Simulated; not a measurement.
# Timings for C2HBSn: HF and r²SCAN

C2HBSn (SMILES [B]1=[Sn]2[CH]=[C]12) has 5 atoms, and is taken here as neutral and with spin multiplicity 3, which need not be its ground state. A run at the r²SCAN-D4/def2-SVP level (73 basis functions) took 4.8 s, on 1 thread of an Arm Neoverse V2. Every run below took under ten seconds.

Neighbour distances include: Sn–C 2.13 to 2.43 Å, B–Sn 2.71 Å, C–C 1.36 Å, B–C 1.40 Å. Single points, computed with an electronic-structure code. Settings: unrestricted. Each one ran with 1 thread of an Arm Neoverse V2.
- r²SCAN-D4 (def2-SVP, 73 functions; no search from other starts; core potential): 4.8 s; energy −315.72768 hartree
- HF (STO-3G, 43 functions): 2.6 s; energy −6062.83164 hartree

No ratio is drawn from the two times, since the runs differ in settings. ⟨S²⟩ of the unrestricted determinant reaches 2.29, against 2.00 for a pure spin state.

The r²SCAN-D4/def2-SVP run was launched with `dft run input.yaml --threads 1 --pin off --max-ram 2610MiB --events-out events.jsonl --progress --plain --runs-dir runs`.

Each time is the wall time of a single run on a shared host, where other jobs can slow it. The program was a development build of December 2026, and later builds may differ in speed. Unless noted, its times include a search for a lower state from other starts. The results hold for the settings shown, and need not be converged.
